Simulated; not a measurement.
# Be5Se5: results and run times by method

Be5Se5 has 10 atoms, and is taken here with a charge of +1 and with spin multiplicity 2. A run at the PBE0-D4/def2-TZVP level (335 basis functions) took 62 s, on 4 threads of an Arm Neoverse V2. Every run below took under five minutes.

Neighbour distances: Be–Se 1.99 to 2.25 Å, Be–Be 2.33 to 2.35 Å. Single points, run with an electronic-structure code. Settings: def2-TZVP (335 functions); unrestricted; no search from other starts. Each run used 4 threads of an Arm Neoverse V2.

| Method | Energy (hartree) | Wall time | Notes |
| --- | --- | --- | --- |
| PBE-D4 | −12079.77801 | 27 s | started from an earlier run |
| r²SCAN-D4 | −12081.61679 | 61 s | started from an earlier run |
| PBE0-D4 | −12080.18679 | 62 s |  |

No ratio to PBE-D4 is drawn for r²SCAN-D4 or PBE0-D4, because of different settings or a start from an earlier run.

The PBE0-D4 run was launched with `dft run in.yaml --threads 4 --pin off --events-out ev --progress --plain --max-ram 6963MiB`.

Times are wall-clock times, each measured once on a host shared with other jobs, which makes it rough. The program was a development build of December 2026, and later builds may differ in speed. The results hold for the settings shown, and need not be converged.
